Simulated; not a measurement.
Timings for GaB10: PBE, RPA@PBE and more

GaB10 has 11 atoms, and is taken here with a charge of −1 and with spin multiplicity 1. A run at the RPA@PBE/def2-SVPD level (238 basis functions) took 15 s, on 4 threads of an Arm Neoverse V1, building on an earlier run. Every run below took under a minute.

Neighbour distances: Ga–B 1.94 to 2.50 Å, B–B 1.52 to 1.88 Å. Single points, run with an electronic-structure code. Settings: no search from other starts; started from an earlier run. Hardware for each run: 4 threads of an Arm Neoverse V1.

Method     Basis                       Energy (hartree)  Correlation energy (hartree)  HOMO–LUMO gap (eV)  Wall time  Notes
PBE-D4     def2-TZVPD (424 functions)  −2172.66551       –                             1.66                14 s       also forces
B97M-V     def2-TZVPD (424 functions)  −2173.09829       –                             1.99                43 s
r²SCAN-D4  def2-TZVPD (424 functions)  −2173.15661       –                             1.86                21 s
HF         def2-TZVPD (424 functions)  −2169.89422       –                             6.15                23 s
PBE0-D4    def2-TZVPD (424 functions)  −2172.72868       –                             3.03                25 s
B2PLYP     def2-TZVPD (424 functions)  −2172.68567       –                             –                   39 s       19 frozen orbitals
MP2        def2-SVPD (238 functions)   −2170.50637       −1.11258                      –                   9.5 s      19 frozen orbitals
RPA@PBE    def2-SVPD (238 functions)   −2170.99241       −1.67937                      –                   15 s       19 frozen orbitals

No ratio to PBE-D4/def2-TZVPD is drawn for the higher levels, since the runs differ in settings.

The RPA@PBE/def2-SVPD run was launched with:
    dft run in.yaml --threads 4 --pin off --events-out ev --progress --plain --max-ram 4787MiB

Times are wall-clock times, each measured once on a host shared with other jobs, which makes it rough. The program was a development build of December 2026, and later builds may differ in speed. The results hold for the settings shown, and need not be converged.
